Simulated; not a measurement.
# RbK2CO3F at 2 levels of theory: results, times and hardware

The system is a crystal of composition RbK2CO3F. A run at the r²SCAN level (16 atoms, 4×4×4 k mesh) finished in 1.9 min, on 1 thread of an Arm Neoverse V2.

Cell: 16 atoms, space group C2, edges of 7.150, 7.150 and 7.209 Å, angles of 115.5°, 115.5° and 64.7°, 17.92 Å³ per atom. Single points with forces, stress, populations and field gradients, computed with an electronic-structure code. Settings: a 4×4×4 k mesh; no spin polarisation. Each run used 1 thread of an Arm Neoverse V2.

| Method | Basis | Gap (eV) | Pressure (GPa) | Largest force (eV/Å) | Wall time |
| --- | --- | --- | --- | --- | --- |
| PBE | PAW, 420 eV | 3.67 | −0.5 | 0.464 | 56 s |
| r²SCAN | PAW, 500 eV | 4.24 | −2.9 | 0.960 | 1.9 min |

No cost ratio is given, since the runs differ in settings.

The r²SCAN run was launched with `dft run input.yaml --threads 1 --pin off --max-ram 2560MiB --backend cpu --events-out ev --progress --plain --runs-dir out`.

Each time is the wall time of a single run on a host shared with other jobs, which makes it rough. The times of the program are those of a development build of December 2026. Gaps are read on the k mesh, which can miss the band edges. Results belong to these settings; their convergence is not shown here.
